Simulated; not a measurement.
# Timings for VOF3: PBE and r²SCAN

The system is a crystal of composition VOF3. A run at the r²SCAN level (20 atoms, 5×5×2 k mesh) finished in 2.3 min, on 1 thread of an Arm Neoverse V2. Every run below took under five minutes.

Cell: 20 atoms, space group Pnc2, edges of 4.856, 5.113 and 11.794 Å, angles of 90°, 14.64 Å³ per atom. Single points with forces, stress, populations and field gradients, computed with an electronic-structure code. Settings: a 5×5×2 k mesh; no spin polarisation. Each run used 1 thread of an Arm Neoverse V2.

| Method | Basis | Gap (eV) | Pressure (GPa) | Largest force (eV/Å) | Wall time |
| --- | --- | --- | --- | --- | --- |
| PBE | PAW, 420 eV | 2.03 | −3.3 | 0.865 | 65 s |
| r²SCAN | PAW, 500 eV | 2.26 | −7.4 | 1.328 | 2.3 min |

No cost ratio is given, since the runs differ in settings. The forces show that the atoms are well away from equilibrium.

The r²SCAN run was launched with `dft run input.yaml --threads 1 --pin off --max-ram 2560MiB --backend cpu --events-out ev --progress --plain --runs-dir out`.

Each time is the wall time of a single run on a shared host, where other jobs can slow it. The times of the program are those of a development build of December 2026. Gaps are read on the k mesh, which can miss the band edges. The results hold for the settings shown, and need not be converged.
